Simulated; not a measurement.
# The cost of calculations on PbCl4

PbCl4 has 5 atoms, and is taken here with a charge of +1 and with spin multiplicity 2. A run at the PBE0-D4/def2-TZVP level (198 basis functions) finished in 29 s, on 2 threads of an AMD EPYC 7R13 (Zen 3), building on an earlier run. Every run below took under a minute.

Neighbour distances: Pb–Cl 2.45 Å. Single points, run with an electronic-structure code. Settings: def2-TZVP (198 functions); unrestricted; no search from other starts; core potential; started from an earlier run. Each one ran with 2 threads of an AMD EPYC 7R13 (Zen 3).

| Method | Energy (hartree) | Wall time |
| --- | --- | --- |
| PBE-D4 | −2032.74891 | 14 s |
| r²SCAN-D4 | −2033.41645 | 31 s |
| PBE0-D4 | −2032.82439 | 29 s |

No ratio to PBE-D4 is drawn for r²SCAN-D4 or PBE0-D4, because of a start from an earlier run.

The PBE0-D4 run was launched with `dft run in.yaml --threads 2 --pin off --events-out ev --progress --plain --max-ram 20480MiB --backend cpu`.

Times are wall-clock times, each measured once on a shared host, where other jobs can slow it. The times of the program are those of a development build of December 2026. The results hold for the settings shown, and need not be converged.
